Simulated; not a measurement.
# GeSiH5OClF at 2 levels of theory: results, times and hardware

GeSiH5OClF (SMILES [F][GeH]([Cl])[OH+][SiH3]) has 10 atoms, and is taken here with a charge of +1 and with spin multiplicity 1. A run at the r²SCAN-D4/def2-SVP level (121 basis functions) took 1.2 s, on 2 threads of an Intel Xeon 6975P-C (Granite Rapids). Every run below took under ten seconds.

Neighbour distances include: Ge–Cl 2.04 Å, Ge–F 1.73 Å, Ge–O 2.04 Å, Si–O 1.77 Å. Single points, run with an electronic-structure code. Each run used 2 threads of an Intel Xeon 6975P-C (Granite Rapids).
- r²SCAN-D4 (def2-SVP, 121 functions; no search from other starts): 1.2 s; energy −3003.82105 hartree, HOMO–LUMO gap 6.31 eV
- HF (STO-3G, 51 functions): 0.22 s; energy −2966.66919 hartree

No cost ratio is given, since the runs differ in settings.

The r²SCAN-D4/def2-SVP run was launched with `dft run input.yaml --threads 2 --pin off --max-ram 4350MiB --events-out events.jsonl --progress --plain --runs-dir runs`.

Each time is the wall time of a single run on a shared host, where other jobs can slow it. The times of the program are those of a development build of December 2026. Unless noted, its times include a search for a lower state from other starts. Results belong to these settings; their convergence is not shown here.
